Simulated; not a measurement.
# How long does LC-ωPBE take for C3H4F4?

C3H4F4 (SMILES FC(F)CC(F)F) has 11 atoms, and is taken here as neutral and with spin multiplicity 3, which need not be its ground state. A run at the LC-ωPBE/aug-pcseg-2 level (414 basis functions) took 29 s, on 4 threads of an AMD EPYC 9R45 (Zen 5). Every run below took under a minute.

Neighbour distances: C–F 1.35 to 1.36 Å, C–C 1.51 Å, C–H 1.09 Å. Single points with forces, run with an electronic-structure code. Settings: unrestricted. Each run used 4 threads of an AMD EPYC 9R45 (Zen 5).

| Method | Basis | Energy (hartree) | Dipole (D) | Wall time |
| --- | --- | --- | --- | --- |
| LC-ωPBE | aug-pcseg-2 (414 functions) | −515.69550 | 8.54 | 29 s |
| ωB97X | def2-mTZVPP (173 functions) | −515.82274 | 1.07 | 11 s |

No cost ratio is given, since the runs differ in settings.

The LC-ωPBE/aug-pcseg-2 run was launched with `dft run in.yaml --threads 4 --pin off --events-out ev --progress --plain --max-ram 11315MiB`.

Each time is the wall time of a single run on a shared host, where other jobs can slow it. The times of the program are those of a development build of December 2026. Unless noted, its times include a search for a lower state from other starts. The results hold for the settings shown, and need not be converged.
